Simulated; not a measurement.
How long does r²SCAN take for C4H6ClFGe?

C4H6ClFGe (SMILES [F][GeH2][CH2]C#CCCl) has 13 atoms, and is taken here as neutral and with spin multiplicity 1. A run at the r²SCAN-D4/def2-SVP level (150 basis functions) took 2.1 s, on 4 threads of an Arm Neoverse V1. Every run below took under ten seconds.

Neighbour distances include: Ge–F 1.75 Å, Ge–C 2.00 Å, C–Cl 1.81 Å, C–C 1.20 to 1.44 Å. Single points, computed with an electronic-structure code. Each one ran with 4 threads of an Arm Neoverse V1.

Method     Basis                     Energy (hartree)  Wall time  Notes
r²SCAN-D4  def2-SVP (150 functions)  −2792.27270       2.1 s      no search from other starts
HF         STO-3G (58 functions)     −2757.43447       0.28 s

No cost ratio is given, since the runs differ in settings.

The r²SCAN-D4/def2-SVP run was launched with:
    dft run input.yaml --threads 4 --pin off --max-ram 7830MiB --events-out events.jsonl --progress --plain --runs-dir runs

Times are wall-clock times, each measured once on a host shared with other jobs, which makes it rough. The program was a development build of December 2026, and later builds may differ in speed. Unless noted, its times include a search for a lower state from other starts. The results hold for the settings shown, and need not be converged.
